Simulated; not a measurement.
# What PBE and PBE0 cost for SbAs2

SbAs2 has 3 atoms, and is taken here as neutral and with spin multiplicity 2. A run at the PBE0-D4/def2-TZVP level (146 basis functions) took 5.5 s, on 4 threads of an Arm Neoverse V2, building on an earlier run.

Neighbour distances: Sb–As 2.53 Å, As–As 2.32 Å. Single points, computed with an electronic-structure code. Settings: def2-TZVP (146 functions); unrestricted; no search from other starts; core potential; started from an earlier run. Hardware for each run: 4 threads of an Arm Neoverse V2.

| Method | Energy (hartree) | Wall time |
| --- | --- | --- |
| PBE-D4 | −4711.38426 | 7.0 s |
| r²SCAN-D4 | −4712.12319 | 7.0 s |
| PBE0-D4 | −4711.51335 | 5.5 s |

No ratio to PBE-D4 is drawn for r²SCAN-D4 or PBE0-D4, because of a start from an earlier run.

The PBE0-D4 run was launched with `dft run in.yaml --threads 4 --pin off --events-out ev --progress --plain --max-ram 3916MiB`.

Times are wall-clock times, each measured once on a host shared with other jobs, which makes it rough. The times of the program are those of a development build of December 2026. The results hold for the settings shown, and need not be converged.
